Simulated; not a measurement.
# C2H8Mg2: results and run times by method

C2H8Mg2 has 12 atoms, and is taken here with a charge of +1 and with spin multiplicity 2. A run at the PBE0-D4/def2-TZVP level (174 basis functions) took 3.8 s, on 4 threads of an Arm Neoverse V2, building on an earlier run.

Neighbour distances: Mg–Mg 2.80 Å, Mg–C 2.09 Å, Mg–H 1.88 Å, C–H 1.10 to 1.11 Å. Single points, computed with an electronic-structure code. Settings: def2-TZVP (174 functions); unrestricted; no search from other starts; started from an earlier run. Each one ran with 4 threads of an Arm Neoverse V2.
- PBE-D4: 2.6 s; energy −480.52568 hartree
- r²SCAN-D4: 6.0 s; energy −480.78981 hartree
- PBE0-D4: 3.8 s; energy −480.56974 hartree

No ratio to PBE-D4 is drawn for r²SCAN-D4 or PBE0-D4, because of a start from an earlier run.

The PBE0-D4 run was launched with `dft run in.yaml --threads 4 --pin off --events-out ev --progress --plain --max-ram 3916MiB`.

Times are wall-clock times, each measured once on a host shared with other jobs, which makes it rough. The program was a development build of December 2026, and later builds may differ in speed. The results hold for the settings shown, and need not be converged.
